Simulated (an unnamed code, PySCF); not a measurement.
# The cost of calculations on C5H12NP

C5H12NP (SMILES CNP1CCC1C) has 19 atoms, and is taken here as neutral and with spin multiplicity 1. A run at the CCSD(T)/def2-SVP level (162 basis functions) needed 68 s in the unnamed code, on 4 threads of an Arm Neoverse V1.

Neighbour distances include: P–N 1.72 Å, C–P 1.91 Å, C–N 1.45 Å, C–C 1.52 to 1.55 Å. Single points, computed with the unnamed code. Hardware for each run: 4 threads of an Arm Neoverse V1.
- MP2 (def2-TZVPP, 396 functions; 11 frozen orbitals): 23 s; energy −592.82506 hartree, correlation energy −1.23104 hartree
- CCSD(T) (def2-SVP, 162 functions; 11 frozen orbitals): 68 s; energy −592.31323 hartree, correlation energy −1.11700 hartree

No cost ratio is given, since the runs differ in settings.

Another geometry was used too. Neighbour distances include: P–N 1.73 Å, C–P 1.88 to 1.89 Å, C–N 1.46 Å, C–C 1.51 to 1.53 Å. NMR calculation with field gradients, run with PySCF 2.14.0 (with in-house routines). Settings: pcSseg-1 (186 functions); density fitting; PBE0. Result: mean C shielding 159.4 ppm, mean H shielding 29.91 ppm, HOMO–LUMO gap 6.21 eV.

Another geometry was used too. Neighbour distances include: P–N 1.73 Å, C–P 1.88 to 1.89 Å, C–N 1.46 Å, C–C 1.52 to 1.53 Å. Single point, run with the unnamed code. Settings: def2-SVP (162 functions); no search from other starts. r²SCAN-D4 took 2.9 s on 4 threads of an Arm Neoverse V1. Result: energy −593.36169 hartree.

The CCSD(T)/def2-SVP run was launched with `dft run input.yaml --threads 4 --pin off --max-ram 7830MiB --events-out events.jsonl --progress --plain --runs-dir runs`.

Each time is the wall time of a single run on a host shared with other jobs, which makes it rough. The times of the unnamed code are those of a development build of December 2026. Unless noted, its times include a search for a lower state from other starts. Results belong to these settings; their convergence is not shown here.
